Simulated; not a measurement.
# What LDA and r²SCAN cost for LuPb2

The system is a crystal of composition LuPb2. A relaxation at fixed volume at the r²SCAN level (3 atoms, 10×10×10 k mesh) took 70 s, on 4 threads of an Arm Neoverse V1. Every run below took under five minutes.

Starting cell: 3 atoms, space group I4/mmm, edges of 6.453 Å, angles of 144.5°, 144.5° and 51.1°, 30.03 Å³ per atom. Relaxations at fixed volume, computed with an electronic-structure code. Settings: a 10×10×10 k mesh; no spin polarisation. Each run used 4 threads of an Arm Neoverse V1.

| Method | Basis | Gap (eV) | Wall time |
| --- | --- | --- | --- |
| LDA | PAW, 420 eV | none | 20 s |
| BLYP-D3(BJ) | PAW, 420 eV | none | 22 s |
| r²SCAN | PAW, 500 eV | none | 70 s |

No ratio to LDA is drawn for r²SCAN, since the runs differ in settings.

The r²SCAN run was launched with `dft run input.yaml --threads 4 --pin off --max-ram 6144MiB --backend cpu --events-out ev --progress --plain --runs-dir out`.

Each time is the wall time of a single run on a host shared with other jobs, which makes it rough. The times of the program are those of a development build of December 2026. The results hold for the settings shown, and need not be converged.
